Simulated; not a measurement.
# CH5F2Si at 12 levels of theory: results, times and hardware

CH5F2Si has 9 atoms, and is taken here as neutral and with spin multiplicity 2. A run at the CCSD(T)/def2-TZVPP level (205 basis functions) needed 31 s, on 8 threads of an Intel Xeon 6975P-C (Granite Rapids). Every run below took under a minute.

Neighbour distances: C–F 1.32 Å, Si–H 1.48 to 1.49 Å, C–H 1.09 Å. No bond of normal length joins SiH4 and CHF2, which come within 3.21 Å. Single points, run with an electronic-structure code. Settings: unrestricted. Hardware for each run: 8 threads of an Intel Xeon 6975P-C (Granite Rapids).

| Method | Basis | Energy (hartree) | Correlation energy (hartree) | Wall time | Notes |
| --- | --- | --- | --- | --- | --- |
| LDA | def2-TZVPP (205 functions) | −527.46817 | – | 0.45 s |  |
| PBE-D4 | def2-TZVPP (205 functions) | −529.91474 | – | 0.75 s |  |
| B97M-V | def2-TZVPP (205 functions) | −530.15959 | – | 2.0 s |  |
| r²SCAN-D4 | def2-TZVPP (205 functions) | −530.17909 | – | 1.1 s |  |
| HF | STO-3G (29 functions) | −521.91031 | – | 0.10 s |  |
| B3LYP-D4 | def2-TZVPP (205 functions) | −530.34870 | – | 0.90 s |  |
| PBE0-D4 | def2-TZVPP (205 functions) | −529.94940 | – | 0.95 s |  |
| ωB97M-V | def2-TZVPP (205 functions) | −530.20503 | – | 2.0 s |  |
| PBE-QIDH | def2-TZVPP (205 functions) | −529.82996 | – | 1.2 s | 8 frozen orbitals |
| MP2 | def2-QZVPP (391 functions) | −529.49911 | −0.84662 | 4.2 s | 8 frozen orbitals |
| RPA@PBE | def2-TZVPP (205 functions) | −529.86645 | −1.29362 | 1.3 s | 8 frozen orbitals |
| CCSD(T) | def2-TZVPP (205 functions) | −529.47567 | −0.84302 | 31 s | 8 frozen orbitals |

No ratio to PBE-D4/def2-TZVPP is drawn for the higher levels, because of different settings or searches for a lower state.

The CCSD(T)/def2-TZVPP run was launched with `dft run in.yaml --threads 8 --pin off --events-out ev --progress --plain --max-ram 19148MiB`.

Times are wall-clock times, each measured once on a host shared with other jobs, which makes it rough. The program was a development build of December 2026, and later builds may differ in speed. Unless noted, its times include a search for a lower state from other starts. The results hold for the settings shown, and need not be converged.
